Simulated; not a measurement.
# What HF and r²SCAN cost for Sn2SiH2ClF

Sn2SiH2ClF has 7 atoms, and is taken here as neutral and with spin multiplicity 1. A run at the r²SCAN-D4/def2-SVP level (112 basis functions) finished in 1.1 s, on 2 threads of an Intel Xeon 6975P-C (Granite Rapids). Every run below took under ten seconds.

Neighbour distances: Sn–Cl 2.36 Å, Sn–Si 2.64 to 2.75 Å, Si–F 1.66 Å, Sn–H 1.83 Å. No bond of normal length joins Sn2SiHClF and H, which come within 2.23 Å. Single points, computed with an electronic-structure code. Each run used 2 threads of an Intel Xeon 6975P-C (Granite Rapids).

| Method | Basis | Energy (hartree) | HOMO–LUMO gap (eV) | Wall time | Notes |
| --- | --- | --- | --- | --- | --- |
| r²SCAN-D4 | def2-SVP (112 functions) | −1279.13493 | 1.50 | 1.1 s | no search from other starts; core potential |
| HF | STO-3G (79 functions) | −12765.93034 | – | 0.90 s |  |

No ratio is drawn from the two times, since the runs differ in settings.

The r²SCAN-D4/def2-SVP run was launched with `dft run input.yaml --threads 2 --pin off --max-ram 4350MiB --events-out events.jsonl --progress --plain --runs-dir runs`.

Each time is the wall time of a single run on a shared host, where other jobs can slow it. The times of the program are those of a development build of December 2026. Unless noted, its times include a search for a lower state from other starts. Results belong to these settings; their convergence is not shown here.
